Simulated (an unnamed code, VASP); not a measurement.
# LuVO4: results and run times by method

The system is a crystal of composition LuVO4. A run at the HSE06 level (12 atoms, 4×4×4 k mesh) took 1.7 min in the unnamed code, on 8 threads of an Arm Neoverse V1.

Cell: 12 atoms, space group I4_1/amd, edges of 5.854 Å, angles of 106.4°, 106.4° and 115.9°, 12.75 Å³ per atom. Single points with forces and stress, run with the unnamed code. Settings: no spin polarisation.
- PBE (plane waves to 420 eV with PAW; 6×6×6 mesh; also bands on a path): 8.3 s on 8 threads of an Arm Neoverse V1; gap 2.96 eV, pressure 4.7 GPa, largest force 0.275 eV/Å
- r²SCAN (plane waves to 500 eV with PAW; 4×4×4 mesh): 10 s on 2 threads of an Arm Neoverse V2; gap 3.32 eV, pressure 0.0 GPa, largest force 0.003 eV/Å
- HF (plane waves to 420 eV with PAW; 4×4×4 mesh; also bands on a path and fields on a grid): 2.1 min on 8 threads of an Arm Neoverse V1; gap 13.32 eV, pressure −1.6 GPa, largest force 2.342 eV/Å
- HSE06 (plane waves to 420 eV with PAW; 4×4×4 mesh; also bands on a path): 1.7 min on 8 threads of an Arm Neoverse V1; gap 4.48 eV, pressure −1.0 GPa, largest force 0.643 eV/Å
- PBE0 (plane waves to 420 eV with PAW; 4×4×4 mesh; also bands on a path): 1.7 min on 8 threads of an Arm Neoverse V1; gap 5.24 eV, pressure −1.1 GPa, largest force 0.650 eV/Å

No ratio to PBE is drawn for r²SCAN, HSE06 or PBE0, since the runs differ in hardware or settings.

Starting cell: 12 atoms, space group I4_1/amd, edges of 5.943 Å, angles of 106.6°, 106.6° and 115.5°, 13.35 Å³ per atom. Relaxation of cell and atoms, run with VASP 6.6.1. Settings: plane waves to 600 eV with PAW (Lu, O, V_sv); a 5×5×5 k mesh; no spin polarisation. r²SCAN result: relaxed volume 12.80 Å³/atom, gap 3.29 eV.

The HSE06 run was launched with `dft run input.yaml --threads 8 --pin off --max-ram 20275MiB --backend cpu --events-out ev --progress --plain --runs-dir out`.

Times are wall-clock times, each measured once on a shared host, where other jobs can slow it. The unnamed code was a development build of December 2026, and later builds may differ in speed. Gaps are read on the k mesh, which can miss the band edges. The results hold for the settings shown, and need not be converged.
